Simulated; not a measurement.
Timings for CHFNaSi: HF and r²SCAN

CHFNaSi (SMILES [CH]=[Si+][Na-][F]) has 5 atoms, and is taken here as neutral and with spin multiplicity 2. A run at the r²SCAN-D4/def2-SVP level (66 basis functions) needed 5.4 s, on 1 thread of an Arm Neoverse V1. Every run below took under ten seconds.

Neighbour distances: Na–Si 2.76 Å, Si–C 1.73 Å, Na–F 1.80 Å, C–H 1.08 Å. Single points, computed with an electronic-structure code. Settings: unrestricted. Each one ran with 1 thread of an Arm Neoverse V1.

Method     Basis                    Energy (hartree)  Wall time  Notes
r²SCAN-D4  def2-SVP (66 functions)  −589.84283        5.4 s      no search from other starts
HF         STO-3G (29 functions)    −581.27227        0.93 s

No cost ratio is given, since the runs differ in settings. ⟨S²⟩ of the unrestricted determinant reaches 1.42, against 0.75 for a pure spin state.

The r²SCAN-D4/def2-SVP run was launched with:
    dft run input.yaml --threads 1 --pin off --max-ram 2610MiB --events-out events.jsonl --progress --plain --runs-dir runs

Times are wall-clock times, each measured once on a host shared with other jobs, which makes it rough. The times of the program are those of a development build of December 2026. Unless noted, its times include a search for a lower state from other starts. The results hold for the settings shown, and need not be converged.
